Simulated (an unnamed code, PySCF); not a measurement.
# How long does CCSD(T) take for C5H5GeNO?

C5H5GeNO (SMILES N#Cc1cc[c]([GeH3])o1) has 13 atoms, and is taken here as neutral and with spin multiplicity 1. A run at the CCSD(T)/def2-SVP level (155 basis functions) finished in 60 s in the unnamed code, on 4 threads of an Arm Neoverse V1.

Neighbour distances include: Ge–C 1.95 Å, C–O 1.36 Å, C–N 1.16 Å, C–C 1.38 to 1.43 Å. Single points, run with the unnamed code. Each one ran with 4 threads of an Arm Neoverse V1.
- MP2 (def2-TZVPP, 335 functions; 16 frozen orbitals): 14 s; energy −2398.45109 hartree, correlation energy −1.45280 hartree
- CCSD(T) (def2-SVP, 155 functions; 16 frozen orbitals): 60 s; energy −2397.65674 hartree, correlation energy −1.28921 hartree

No ratio is drawn from the two times, since the runs differ in settings.

Another geometry was used too. Neighbour distances include: Ge–C 1.94 Å, C–O 1.34 to 1.35 Å, C–N 1.15 Å, C–C 1.37 to 1.41 Å. TDDFT calculation with polarisability, computed with PySCF 2.14.0 (with in-house routines). Settings: def2-SVPD (221 functions); density fitting; PBE0 (6 singlets and 2 triplets). Result: lowest singlet excitation 5.27 eV, HOMO–LUMO gap 5.73 eV.

Neighbour distances include: Ge–C 1.94 Å, C–O 1.34 to 1.35 Å, C–N 1.15 Å, C–C 1.37 to 1.41 Å. Single point, computed with the unnamed code. Settings: def2-SVP (155 functions); no search from other starts. r²SCAN-D4 took 2.4 s on 4 threads of an Arm Neoverse V1. Result: energy −2399.77805 hartree.

The CCSD(T)/def2-SVP run was launched with `dft run input.yaml --threads 4 --pin off --max-ram 7830MiB --events-out events.jsonl --progress --plain --runs-dir runs`.

Each time is the wall time of a single run on a shared host, where other jobs can slow it. The times of the unnamed code are those of a development build of December 2026. Unless noted, its times include a search for a lower state from other starts. The results hold for the settings shown, and need not be converged.
